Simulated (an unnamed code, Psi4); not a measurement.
# CH6BSb: results and run times by method

CH6BSb has 9 atoms, and is taken here with a charge of +1 and with spin multiplicity 2.

Neighbour distances include: B–Sb 2.30 Å, B–C 1.52 Å, Sb–H 1.69 Å, C–H 1.10 to 1.11 Å. Single points, run with the unnamed code. Settings: def2-TZVP (148 functions); unrestricted; core potential. Each run used 1 thread of an Arm Neoverse V2.

| Method | Energy (hartree) | Wall time |
| --- | --- | --- |
| PBE | −306.38894 | 5.7 s |
| HF | −305.02941 | 4.8 s |

No ratio is drawn from the two times, because of searches for a lower state.

Another geometry was used too. Neighbour distances include: B–Sb 2.24 Å, B–C 1.55 Å, Sb–H 1.71 Å, C–H 1.10 to 1.11 Å. Single point, computed with Psi4 1.11. Settings: def2-SVPD (120 functions); unrestricted; density fitting; core potential. CAM-B3LYP result: energy −306.34389 hartree.

The CAM-B3LYP/def2-SVPD run was launched with `psi4 -n 1 ch6bsb.in ch6bsb.out`.

Each time is the wall time of a single run on a shared host, where other jobs can slow it. The unnamed code was a development build of December 2026, and later builds may differ in speed. Unless noted, its times include a search for a lower state from other starts. Results belong to these settings; their convergence is not shown here.
